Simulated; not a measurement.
CH4OSn at 6 levels of theory: results, times and hardware

CH4OSn has 7 atoms, and is taken here as neutral and with spin multiplicity 1. A run at the CCSD(T)/def2-TZVPP level (168 basis functions) needed 60 s, on 2 threads of an Intel Xeon Platinum 8259CL (Cascade Lake).

Neighbour distances: C–O 1.29 Å, Sn–H 1.77 Å, O–H 0.97 Å, C–H 1.14 Å. No bond of normal length joins CH2O and SnH2, which come within 2.26 Å. Single points, computed with an electronic-structure code. Settings: def2-TZVPP (168 functions); core potential. Hardware for each run: 2 threads of an Intel Xeon Platinum 8259CL (Cascade Lake).

Method     Energy (hartree)  Correlation energy (hartree)  HOMO–LUMO gap (eV)  Wall time  Notes
PBE-D4     −329.79633        –                             –                   2.3 s
r²SCAN-D4  −329.94347        –                             –                   4.5 s
B3LYP-D4   −330.01984        –                             –                   3.6 s
PBE0-D4    −329.80234        –                             3.82                3.2 s
ωB97M-V    −329.83287        –                             –                   11 s
CCSD(T)    −329.06917        −0.75833                      –                   60 s       6 frozen orbitals

At the same numerical settings on the same kind of machine, r²SCAN-D4 took about 2.0 times as long as PBE-D4, ωB97M-V about 4.7 times and CCSD(T) about 27 times.

The CCSD(T) run was launched with:
    dft run in.yaml --threads 2 --pin off --events-out ev --progress --plain --max-ram 4352MiB

Each time is the wall time of a single run on a shared host, where other jobs can slow it. The times of the program are those of a development build of December 2026. Unless noted, its times include a search for a lower state from other starts. The results hold for the settings shown, and need not be converged.
